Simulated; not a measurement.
# How long does r²SCAN take for CH8BN2?

CH8BN2 (SMILES N[CH][BH2-][NH3+]) has 12 atoms, and is taken here as neutral and with spin multiplicity 2. A run at the r²SCAN-D4/def2-SVP level (96 basis functions) finished in 2.8 s, on 2 threads of an Arm Neoverse V1. Every run below took under ten seconds.

Neighbour distances include: C–N 1.40 Å, B–N 1.81 Å, B–C 1.54 Å, N–H 1.01 Å. Single points, computed with an electronic-structure code. Settings: unrestricted. Hardware for each run: 2 threads of an Arm Neoverse V1.
- r²SCAN-D4 (def2-SVP, 96 functions; no search from other starts): 2.8 s; energy −176.99116 hartree
- HF (STO-3G, 28 functions): 0.14 s; energy −173.86069 hartree

No ratio is drawn from the two times, since the runs differ in settings.

The r²SCAN-D4/def2-SVP run was launched with `dft run input.yaml --threads 2 --pin off --max-ram 4350MiB --events-out events.jsonl --progress --plain --runs-dir runs`.

Each time is the wall time of a single run on a host shared with other jobs, which makes it rough. The times of the program are those of a development build of December 2026. Unless noted, its times include a search for a lower state from other starts. Results belong to these settings; their convergence is not shown here.
